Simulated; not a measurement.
# Timings for Hf27NH3O54: PBE, HSE06 and more

The system is a slab of composition Hf27NH3O54. A run at the HSE06-D3(BJ) level (85 atoms, 1×1×1 k mesh) took 30 s, on one NVIDIA H100 GPU and 4 threads of an AMD EPYC 7R13 (Zen 3). Every run below took under a minute.

Cell: 85 atoms, edges of 10.776, 10.776 and 22.832 Å, angles of 90°, 90° and 60°. Single points, run with an electronic-structure code. Settings: a 1×1×1 k mesh; no spin polarisation. Each one ran with one NVIDIA H100 GPU and 4 threads of an AMD EPYC 7R13 (Zen 3).

| Method | Basis | Gap (eV) | Largest force (eV/Å) | Wall time | Notes |
| --- | --- | --- | --- | --- | --- |
| PBE | PAW, 420 eV | 4.36 | 0.642 | 9.7 s | also forces |
| r²SCAN | PAW, 500 eV | 4.87 | 0.753 | 17 s | also forces |
| HSE06-D3(BJ) | PAW, 420 eV | 6.03 | – | 30 s |  |

No ratio to PBE is drawn for r²SCAN or HSE06-D3(BJ), since the runs differ in settings. The gap is 1.67 eV wider with HSE06-D3(BJ) than with PBE. The forces show that the atoms are well away from equilibrium.

Each time is the wall time of a single run on a host shared with other jobs, which makes it rough. Other jobs may have used the GPU too. The times of the program are those of a development build of December 2026. Gaps lie between the cell's highest filled and lowest empty level on the k mesh. Results belong to these settings; their convergence is not shown here.
